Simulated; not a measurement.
# C2H7FGe: results and run times by method

C2H7FGe has 11 atoms, and is taken here as neutral and with spin multiplicity 1. A run at the CCSD(T)/def2-TZVP level (183 basis functions) finished in 35 s, on 4 threads of an Intel Xeon Platinum 8259CL (Cascade Lake), building on an earlier run. Every run below took under a minute.

Neighbour distances: Ge–F 1.75 Å, Ge–C 1.94 Å, Ge–H 1.54 Å, C–H 1.10 Å. Single points, run with an electronic-structure code. Settings: no search from other starts. Hardware for each run: 4 threads of an Intel Xeon Platinum 8259CL (Cascade Lake).

| Method | Basis | Energy (hartree) | Correlation energy (hartree) | HOMO–LUMO gap (eV) | Wall time | Notes |
| --- | --- | --- | --- | --- | --- | --- |
| BLYP-D4 | def2-TZVP (183 functions) | −2257.40619 | – | 7.32 | 1.4 s | started from an earlier run |
| PBE-D4 | def2-TZVP (183 functions) | −2256.87397 | – | 7.34 | 1.3 s | started from an earlier run |
| B97M-V | def2-TZVP (183 functions) | −2256.97757 | – | 8.04 | 4.6 s | started from an earlier run |
| r²SCAN-D4 | def2-TZVP (183 functions) | −2257.30018 | – | 8.04 | 2.4 s | started from an earlier run |
| HF | def2-mTZVP (114 functions) | −2254.72516 | – | – | 1.9 s |  |
| B3LYP-D4 | def2-TZVP (183 functions) | −2257.46548 | – | 9.11 | 1.9 s | started from an earlier run |
| HSE06-D4 | def2-TZVP (183 functions) | −2256.93677 | – | 8.86 | 2.2 s | started from an earlier run |
| r²SCANh-D4 | def2-TZVP (183 functions) | −2257.28453 | – | 8.87 | 2.8 s | started from an earlier run |
| B2PLYP | def2-TZVP (183 functions) | −2256.89400 | – | – | 3.3 s | 12 frozen orbitals; started from an earlier run |
| RPA@PBE | def2-TZVP (183 functions) | −2256.04694 | −1.35970 | – | 2.9 s | 12 frozen orbitals; started from an earlier run |
| CCSD(T) | def2-TZVP (183 functions) | −2255.66126 | −0.91399 | – | 35 s | 12 frozen orbitals; started from an earlier run |

No ratio to PBE-D4/def2-TZVP is drawn for the higher levels, because of a start from an earlier run.

The CCSD(T)/def2-TZVP run was launched with `dft run in.yaml --threads 4 --pin off --events-out ev --progress --plain --max-ram 3916MiB`.

Times are wall-clock times, each measured once on a host shared with other jobs, which makes it rough. The program was a development build of December 2026, and later builds may differ in speed. The results hold for the settings shown, and need not be converged.
